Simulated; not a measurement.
# C3H4ClNSSi: results and run times by method

C3H4ClNSSi (SMILES [SiH3]c1ncc(Cl)s1) has 11 atoms, and is taken here as neutral and with spin multiplicity 1. A run at the CCSD(T)/def2-SVP level (130 basis functions) needed 9.3 s, on 2 threads of an Intel Xeon 6975P-C (Granite Rapids). Every run below took under a minute.

Neighbour distances include: C–Cl 1.72 Å, C–S 1.74 to 1.77 Å, Si–C 1.89 Å, C–N 1.32 to 1.36 Å. Single points, run with an electronic-structure code. Hardware for each run: 2 threads of an Intel Xeon 6975P-C (Granite Rapids).

| Method | Basis | Energy (hartree) | Correlation energy (hartree) | Wall time | Notes |
| --- | --- | --- | --- | --- | --- |
| MP2 | def2-TZVPP (306 functions) | −1317.56688 | −1.16030 | 9.9 s | 19 frozen orbitals |
| CCSD(T) | def2-SVP (130 functions) | −1316.82100 | −1.00983 | 9.3 s | 19 frozen orbitals |

No ratio is drawn from the two times, since the runs differ in settings.

Another geometry was used too. Neighbour distances include: C–Cl 1.70 Å, C–S 1.73 to 1.76 Å, Si–C 1.88 Å, C–N 1.29 to 1.34 Å. Single point, run with an electronic-structure code. Settings: def2-SVP (130 functions); no search from other starts. r²SCAN-D4 took 2.0 s on 2 threads of an Intel Xeon 6975P-C (Granite Rapids). Result: energy −1318.67743 hartree, HOMO–LUMO gap 4.29 eV.

The CCSD(T)/def2-SVP run was launched with `dft run input.yaml --threads 2 --pin off --max-ram 5220MiB --events-out events.jsonl --progress --plain --runs-dir runs`.

Times are wall-clock times, each measured once on a host shared with other jobs, which makes it rough. The program was a development build of December 2026, and later builds may differ in speed. Unless noted, its times include a search for a lower state from other starts. Results belong to these settings; their convergence is not shown here.
